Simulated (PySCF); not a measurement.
# C3H5FSeSi at 3 levels of theory: results, times and hardware

C3H5FSeSi (SMILES FC1[SiH2]C=C[Se]1) has 11 atoms, and is taken here as neutral and with spin multiplicity 1. An NMR calculation at the B3LYP/pcSseg-1 level (158 basis functions) finished in 15 s in PySCF, on 1 thread of an Intel Xeon Platinum 8488C (Sapphire Rapids).

Neighbour distances include: C–Se 1.90 to 1.96 Å, Si–C 1.86 to 1.92 Å, C–F 1.38 Å, C–C 1.34 Å. NMR calculations, computed with PySCF 2.14.0 (with in-house routines). Settings: pcSseg-1 (158 functions); density fitting. Each one ran with 1 thread of an Intel Xeon Platinum 8488C (Sapphire Rapids).

| Method | Mean C shielding (ppm) | Mean H shielding (ppm) | HOMO–LUMO gap (eV) | Wall time |
| --- | --- | --- | --- | --- |
| KT2 | 64.8 | 25.25 | 3.83 | 22 s |
| PBE | 54.7 | 25.22 | 3.79 | 22 s |
| B3LYP | 52.0 | 25.57 | 5.35 | 15 s |

On like hardware and at like settings, B3LYP took about 0.70 times as long as PBE. A ratio under one can come from fewer iterations or a quieter host.

Each time is the wall time of a single run on a host shared with other jobs, which makes it rough. The results hold for the settings shown, and need not be converged.
